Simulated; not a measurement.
# What HF and r²SCAN cost for GaAlSiH5OF

GaAlSiH5OF (SMILES [F][AlH][O][GaH][SiH3]) has 10 atoms, and is taken here as neutral and with spin multiplicity 1. A run at the r²SCAN-D4/def2-SVP level (121 basis functions) finished in 2.4 s, on 2 threads of an Intel Xeon Platinum 8375C (Ice Lake). Every run below took under ten seconds.

Neighbour distances include: Ga–Si 2.41 Å, Ga–O 1.80 Å, Al–F 1.65 Å, Al–O 1.67 Å. Single points, computed with an electronic-structure code. Each one ran with 2 threads of an Intel Xeon Platinum 8375C (Ice Lake).

| Method | Basis | Energy (hartree) | HOMO–LUMO gap (eV) | Wall time | Notes |
| --- | --- | --- | --- | --- | --- |
| r²SCAN-D4 | def2-SVP (121 functions) | −2634.29943 | 4.47 | 2.4 s | no search from other starts |
| HF | STO-3G (51 functions) | −2600.38706 | – | 1.0 s |  |

No ratio is drawn from the two times, since the runs differ in settings.

The r²SCAN-D4/def2-SVP run was launched with `dft run input.yaml --threads 2 --pin off --max-ram 4350MiB --events-out events.jsonl --progress --plain --runs-dir runs`.

Times are wall-clock times, each measured once on a host shared with other jobs, which makes it rough. The times of the program are those of a development build of December 2026. Unless noted, its times include a search for a lower state from other starts. The results hold for the settings shown, and need not be converged.
